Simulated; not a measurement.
What PBE and PBE0 cost for C4H12Br2N2Ti

C4H12Br2N2Ti has 21 atoms, and is taken here with a charge of −1 and with spin multiplicity 2. A run at the PBE0-D4/def2-TZVP level (399 basis functions) needed 1.9 min, on 4 threads of an Arm Neoverse V1.

Neighbour distances include: Ti–Br 2.38 to 2.40 Å, Ti–N 1.84 Å, Ti–C 2.75 to 2.80 Å, C–N 1.44 to 1.45 Å. Single points, run with an electronic-structure code. Settings: def2-TZVP (399 functions); unrestricted; no search from other starts. Each run used 4 threads of an Arm Neoverse V1.

Method    Energy (hartree)  Wall time  Notes
PBE-D4    −6265.93103       31 s       started from an earlier run
BHLYP-D4  −6267.06926       1.7 min    started from an earlier run
PBE0-D4   −6266.15915       1.9 min

No ratio to PBE-D4 is drawn for BHLYP-D4 or PBE0-D4, because of different settings or a start from an earlier run. The highest filled level lies above zero in at least one run, where the extra charge is then held only by the finite basis.

The PBE0-D4 run was launched with:
    dft run in.yaml --threads 4 --pin off --events-out ev --progress --plain --max-ram 6963MiB

Times are wall-clock times, each measured once on a shared host, where other jobs can slow it. The program was a development build of December 2026, and later builds may differ in speed. Results belong to these settings; their convergence is not shown here.
